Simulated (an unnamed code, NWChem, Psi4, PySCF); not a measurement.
# The cost of calculations on C2H3ClF2

C2H3ClF2 (SMILES CC(F)(F)Cl) has 8 atoms, and is taken here as neutral and with spin multiplicity 1. A run at the CCSD(T)/cc-pVDZ level (89 basis functions) finished in 30 s in the unnamed code, on 1 thread of an Arm Neoverse V1.

Neighbour distances: C–Cl 1.78 Å, C–F 1.34 Å, C–C 1.50 Å, C–H 1.09 Å. Single points, computed with the unnamed code. Settings: cc-pVDZ (89 functions). Each run used 1 thread of an Arm Neoverse V1.

| Method | Energy (hartree) | Correlation energy (hartree) | HOMO–LUMO gap (eV) | Wall time | Notes |
| --- | --- | --- | --- | --- | --- |
| PBE | −737.44558 | – | 7.40 | 7.5 s |  |
| revPBE | −737.74862 | – | 7.44 | 7.5 s |  |
| r²SCAN | −737.77144 | – | 8.05 | 15 s |  |
| HF | −735.88115 | – | 17.87 | 3.9 s |  |
| B3LYP | −737.93664 | – | 9.47 | 9.9 s |  |
| PBE0 | −737.49682 | – | 10.06 | 11 s |  |
| ωB97M-V | −737.81949 | – | 14.68 | 81 s |  |
| B2PLYP | −737.54607 | – | – | 13 s | 9 frozen orbitals |
| MP2 | −736.66634 | −0.78520 | – | 4.8 s | 9 frozen orbitals |
| RPA@PBE0 | −736.95422 | −1.09599 | – | 16 s | 9 frozen orbitals |
| CCSD(T) | −736.72054 | −0.83940 | – | 30 s | 9 frozen orbitals |

At the same numerical settings on the same kind of machine, ωB97M-V took about 11 times as long as PBE, B2PLYP about 1.8 times and RPA@PBE0 about 2.1 times. No ratio to PBE is drawn for MP2 or CCSD(T), because of different settings or possibly different loads on the hosts. MP2 gives 94 % of the correlation energy of CCSD(T).

The geometry is the same as above. Single points, computed with Psi4 1.11. Settings: cc-pVDZ (89 functions).

| Method | Energy (hartree) | Correlation energy (hartree) | HOMO–LUMO gap (eV) | Dipole (D) | Hardware | Notes |
| --- | --- | --- | --- | --- | --- | --- |
| PBE | −737.44558 | – | 7.40 | 1.99 | 1 thread, Intel Xeon 6975P-C (Granite Rapids) | also forces |
| r²SCAN | −737.77137 | – | 8.05 | 2.15 | 1 thread, AMD EPYC 7R43 (Zen 3) | also forces |
| HF | −735.88115 | – | 17.87 | 2.43 | 1 thread, AMD EPYC 7R43 (Zen 3) |  |
| B3LYP | −737.93664 | – | 9.47 | 2.08 | 1 thread, AMD EPYC 7R43 (Zen 3) |  |
| DSD-PBEP86 | −737.09807 | – | – | – | 1 thread, Intel Xeon 6975P-C (Granite Rapids) | 9 frozen orbitals; density fitting for correlation |
| MP2 | −736.66634 | −0.78520 | – | – | 1 thread, AMD EPYC 7R43 (Zen 3) | 9 frozen orbitals |
| MP3 | −736.69235 | −0.81120 | – | – | 1 thread, Intel Xeon 6975P-C (Granite Rapids) | 9 frozen orbitals |
| CCSD | −736.70126 | −0.82011 | – | – | 1 thread, AMD EPYC 7R43 (Zen 3) | 9 frozen orbitals |

No ratio to PBE is drawn for the higher levels, since the runs differ in hardware or settings. MP2 gives 96 % of the correlation energy of CCSD.

The geometry is the same as above. Single points, computed with PySCF 2.14.0. Settings: cc-pVDZ (89 functions). Each one ran with 1 thread of an Intel Xeon at 2.7 GHz.

| Method | Energy (hartree) | Correlation energy (hartree) | HOMO–LUMO gap (eV) | Dipole (D) | Notes |
| --- | --- | --- | --- | --- | --- |
| PBE | −737.44558 | – | 7.40 | 1.99 |  |
| r²SCAN | −737.77143 | – | 8.05 | 2.15 |  |
| PBE0 | −737.49682 | – | 10.06 | 2.15 |  |
| B2PLYP | −737.54607 | – | – | – | 9 frozen orbitals |
| CCSD(T) | −736.72054 | −0.83940 | – | – | 9 frozen orbitals |

The geometry is the same as above. Single points, run with NWChem 7.3.0. Settings: cc-pVDZ (89 functions). Each run used 1 thread of an Intel Xeon 6975P-C (Granite Rapids).

| Method | Energy (hartree) | Correlation energy (hartree) | HOMO–LUMO gap (eV) | Dipole (D) | Notes |
| --- | --- | --- | --- | --- | --- |
| SVWN5 | −734.45551 | – | 7.31 | 2.04 | also forces |
| HF | −735.88115 | – | 17.87 | 2.43 | also forces |
| MP2 | −736.66634 | −0.78520 | – | – | 9 frozen orbitals; also forces |
| CCSD(T) | −736.72054 | −0.83940 | – | – | 9 frozen orbitals |

No ratio to SVWN5 is drawn for MP2 or CCSD(T), since the runs differ in settings. MP2 gives 94 % of the correlation energy of CCSD(T).

The CCSD(T) (unnamed code) run was launched with `dft run job.yaml --threads 1 --pin off --max-ram 3480MiB --events-out events.jsonl --progress --plain --runs-dir runs`.

Each time is the wall time of a single run on a host shared with other jobs, which makes it rough. The times of the unnamed code are those of a development build of December 2026. Unless noted, its times include a search for a lower state from other starts. The results hold for the settings shown, and need not be converged.
